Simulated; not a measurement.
# The cost of calculations on InH3S2O

InH3S2O (SMILES [OH][In]([SH])[SH]) has 7 atoms, and is taken here as neutral and with spin multiplicity 3, which need not be its ground state. A run at the CCSD(T)/def2-SVP level (91 basis functions) needed 3.6 min, on 1 thread of an Arm Neoverse V2. Every run below took under ten minutes.

Neighbour distances: In–S 2.37 Å, In–O 1.98 Å, S–H 1.34 to 1.35 Å, O–H 0.96 Å. Single points, run with an electronic-structure code. Settings: def2-SVP (91 functions); unrestricted; core potential. Each run used 1 thread of an Arm Neoverse V2.

| Method | Energy (hartree) | Correlation energy (hartree) | Wall time | Notes |
| --- | --- | --- | --- | --- |
| PBE | −1062.74302 | – | 63 s |  |
| revPBE | −1063.04374 | – | 61 s |  |
| r²SCAN | −1063.14079 | – | 2.1 min |  |
| HF | −1060.47174 | – | 61 s |  |
| B3LYP | −1063.25302 | – | 41 s |  |
| PBE0 | −1062.79089 | – | 48 s |  |
| ωB97M-V | −1063.00952 | – | 6.2 min |  |
| MP2 | −1060.99482 | −0.52307 | 59 s | 15 frozen orbitals |
| CCSD(T) | −1061.05897 | −0.58722 | 3.6 min | 15 frozen orbitals |

No ratio to PBE is drawn for the higher levels, because of different settings or searches for a lower state. MP2 gives 89 % of the correlation energy of CCSD(T).

The CCSD(T) run was launched with `dft run input.yaml --threads 1 --pin off --max-ram 2610MiB --events-out events.jsonl --progress --plain --runs-dir runs`.

Each time is the wall time of a single run on a host shared with other jobs, which makes it rough. The program was a development build of December 2026, and later builds may differ in speed. Unless noted, its times include a search for a lower state from other starts. Results belong to these settings; their convergence is not shown here.
